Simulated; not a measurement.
# How long does r²SCAN take for AlSnSiH4F?

AlSnSiH4F (SMILES [F][AlH-]1[SiH2][SnH+]1) has 8 atoms, and is taken here as neutral and with spin multiplicity 1. A run at the r²SCAN-D4/def2-SVP level (96 basis functions) finished in 1.8 s, on 1 thread of an Intel Xeon 6975P-C (Granite Rapids). Every run below took under ten seconds.

Neighbour distances include: Sn–Si 2.52 Å, Al–Sn 2.67 Å, Al–Si 2.70 Å, Al–F 1.66 Å. Single points, computed with an electronic-structure code. Each run used 1 thread of an Intel Xeon 6975P-C (Granite Rapids).

| Method | Basis | Energy (hartree) | HOMO–LUMO gap (eV) | Wall time | Notes |
| --- | --- | --- | --- | --- | --- |
| r²SCAN-D4 | def2-SVP (96 functions) | −848.23213 | 2.04 | 1.8 s | no search from other starts; core potential |
| HF | STO-3G (54 functions) | −6588.23220 | – | 0.54 s |  |

No cost ratio is given, since the runs differ in settings.

The r²SCAN-D4/def2-SVP run was launched with `dft run input.yaml --threads 1 --pin off --max-ram 2610MiB --events-out events.jsonl --progress --plain --runs-dir runs`.

Each time is the wall time of a single run on a shared host, where other jobs can slow it. The program was a development build of December 2026, and later builds may differ in speed. Unless noted, its times include a search for a lower state from other starts. The results hold for the settings shown, and need not be converged.
